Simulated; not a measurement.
# Si12HO24: results and run times by method

The system is a supercell of composition Si12HO24 with a charge of +1 per cell. A run at the HSE06 level (37 atoms, 1×1×1 shifted k mesh) finished in 9.4 s, on 8 threads of an Intel Xeon 6975P-C (Granite Rapids).

Cell: 37 atoms, edges of 7.454, 7.454 and 10.042 Å, angles of 70.3°, 70.3° and 71.4°, 13.00 Å³ per atom. Single points with forces, computed with an electronic-structure code. Settings: no spin polarisation. Each run used 8 threads of an Intel Xeon 6975P-C (Granite Rapids).

| Method | Basis | k mesh | Gap (eV) | Largest force (eV/Å) | Wall time |
| --- | --- | --- | --- | --- | --- |
| LDA | PAW (an earlier set), 420 eV | 1×1×1 shifted | 5.69 | 0.497 | 0.94 s |
| PBE | PAW (an earlier set), 420 eV | 2×2×2 shifted | 5.91 | 0.010 | 2.3 s |
| r²SCAN | PAW (an earlier set), 500 eV | 1×1×1 shifted | 6.56 | 0.352 | 1.8 s |
| HSE06 | PAW (an earlier set), 420 eV | 1×1×1 shifted | 7.77 | 0.501 | 9.4 s |

No ratio to PBE is drawn for r²SCAN or HSE06, since the runs differ in settings. From LDA to HSE06 the gap goes from 5.69 to 7.77 eV.

The HSE06 run was launched with `dft run input.yaml --threads 8 --pin off --max-ram 18841MiB --backend cpu --events-out ev --progress --plain --runs-dir out`.

Times are wall-clock times, each measured once on a shared host, where other jobs can slow it. The program was a development build of December 2026, and later builds may differ in speed. Gaps lie between the cell's highest filled and lowest empty level on the k mesh. The 1×1×1 mesh is coarse, and a denser one would cost more. Results belong to these settings; their convergence is not shown here.
